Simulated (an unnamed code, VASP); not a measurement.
# Au at 3 levels of theory: results, times and hardware

The system is a crystal of composition Au. A run at the r²SCAN level (12 atoms, 3×3×3 k mesh) finished in 9.0 min in VASP, with 1 MPI rank on an Intel Xeon Platinum 8488C (Sapphire Rapids).

Cell: 12 atoms, space group R-3m, edges of 6.998 Å, angles of 58.1°, 19.31 Å³ per atom. Single points with forces and stress, computed with VASP 6.6.1. Settings: plane waves to 520 eV with PAW (Au); a 3×3×3 k mesh; no spin polarisation.

| Method | Gap (eV) | Pressure (GPa) | Largest force (eV/Å) | Wall time | Hardware | Notes |
| --- | --- | --- | --- | --- | --- | --- |
| PBE | none | 62.5 | 7.451 | 2.8 min | 1 MPI rank, Intel Xeon Platinum 8375C (Ice Lake) |  |
| PBEsol | none | 54.5 | 7.018 | 3.4 min | 1 MPI rank, Intel Xeon Platinum 8259CL (Cascade Lake) | also fields on a grid |
| r²SCAN | none | 59.9 | 7.417 | 9.0 min | 1 MPI rank, Intel Xeon Platinum 8488C (Sapphire Rapids) |  |

No ratio to PBE is drawn for r²SCAN, since the runs differ in hardware and settings. The forces show that the atoms are well away from equilibrium. The time of r²SCAN includes a first step with PBE, which took 1.9 min. A busy host probably lengthened the runs of PBE and r²SCAN.

Starting cell: 1 atom, space group R-3m, edges of 3.078, 3.078 and 2.853 Å, angles of 57.3°, 122.7° and 120°, 18.32 Å³ per atom. Relaxation of the atoms and part of the cell, computed with the unnamed code. Settings: plane waves to 500 eV with PAW; a 12×12×15 k mesh; no spin polarisation; r²SCAN. Result: relaxed volume 18.14 Å³/atom, no gap.

Each step of the r²SCAN (VASP) run was launched with `mpirun -np 1 vasp_std > vasp.out`.

Times are wall-clock times, each measured once on a shared host, where other jobs can slow it. The unnamed code was a development build of December 2026. Results belong to these settings; their convergence is not shown here.
